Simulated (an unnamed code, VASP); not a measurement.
# Timings for W: PBE, HSE06 and more

The system is a crystal of composition W. A run at the HSE06 level (2 atoms, 9×9×4 k mesh) took 14 s in the unnamed code, on 4 threads of an AMD EPYC 7R43 (Zen 3).

Cell: 2 atoms, space group P6_3/mmc, edges of 2.752, 2.752 and 4.895 Å, angles of 90°, 90° and 120°, 16.05 Å³ per atom. Single points with forces and stress, computed with the unnamed code. Settings: no spin polarisation.

| Method | Basis | k mesh | Gap (eV) | Pressure (GPa) | Wall time | Hardware |
| --- | --- | --- | --- | --- | --- | --- |
| PBEsol | PAW, 420 eV | 27×27×14 | none | −0.1 | 3.9 s | 2 threads, Intel Xeon 6975P-C (Granite Rapids) |
| r²SCAN | PAW, 500 eV | 18×18×10 | none | 4.4 | 3.4 s | 2 threads, Intel Xeon 6975P-C (Granite Rapids) |
| HSE06 | PAW, 420 eV | 9×9×4 | none | 3.8 | 14 s | 4 threads, AMD EPYC 7R43 (Zen 3) |

No ratio to PBEsol is drawn for r²SCAN or HSE06, since the runs differ in hardware or settings.

Starting cell: 2 atoms, space group P6_3/mmc, edges of 2.820, 2.820 and 4.605 Å, angles of 90°, 90° and 120°, 15.86 Å³ per atom. Relaxations of cell and atoms, computed with VASP 6.6.1. Settings: no spin polarisation. Each run used 1 MPI rank on an AMD EPYC (Zen 5).

| Method | Basis | k mesh | Relaxed volume (Å³/atom) | Gap (eV) |
| --- | --- | --- | --- | --- |
| PBE | PAW (W_sv), 600 eV | 19×19×10 | 16.56 | none |
| r²SCAN | PAW (W_sv), 550 eV | 9×9×5 | 16.37 | none |

The HSE06 run was launched with `dft run input.yaml --threads 4 --pin off --max-ram 10240MiB --backend cpu --events-out ev --progress --plain --runs-dir out`.

Times are wall-clock times, each measured once on a host shared with other jobs, which makes it rough. The times of the unnamed code are those of a development build of December 2026. Results belong to these settings; their convergence is not shown here.
